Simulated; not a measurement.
# What HF and r²SCAN cost for In2H4F2

In2H4F2 has 8 atoms, and is taken here as neutral and with spin multiplicity 1. A run at the r²SCAN-D4/def2-SVP level (100 basis functions) needed 0.90 s, on 2 threads of an AMD EPYC 9R45 (Zen 5). Every run below took under ten seconds.

Neighbour distances: In–F 2.18 to 2.44 Å, In–H 1.68 Å. No bond of normal length joins In2H2F2, H and H, which come within 0.82 Å. Single points, run with an electronic-structure code. Each one ran with 2 threads of an AMD EPYC 9R45 (Zen 5).

| Method | Basis | Energy (hartree) | HOMO–LUMO gap (eV) | Wall time | Notes |
| --- | --- | --- | --- | --- | --- |
| r²SCAN-D4 | def2-SVP (100 functions) | −582.32607 | 4.88 | 0.90 s | no search from other starts; core potential |
| HF | STO-3G (68 functions) | −11564.12855 | – | 0.62 s |  |

No cost ratio is given, since the runs differ in settings.

The r²SCAN-D4/def2-SVP run was launched with `dft run input.yaml --threads 2 --pin off --max-ram 5220MiB --events-out events.jsonl --progress --plain --runs-dir runs`.

Times are wall-clock times, each measured once on a host shared with other jobs, which makes it rough. The program was a development build of December 2026, and later builds may differ in speed. Unless noted, its times include a search for a lower state from other starts. Results belong to these settings; their convergence is not shown here.
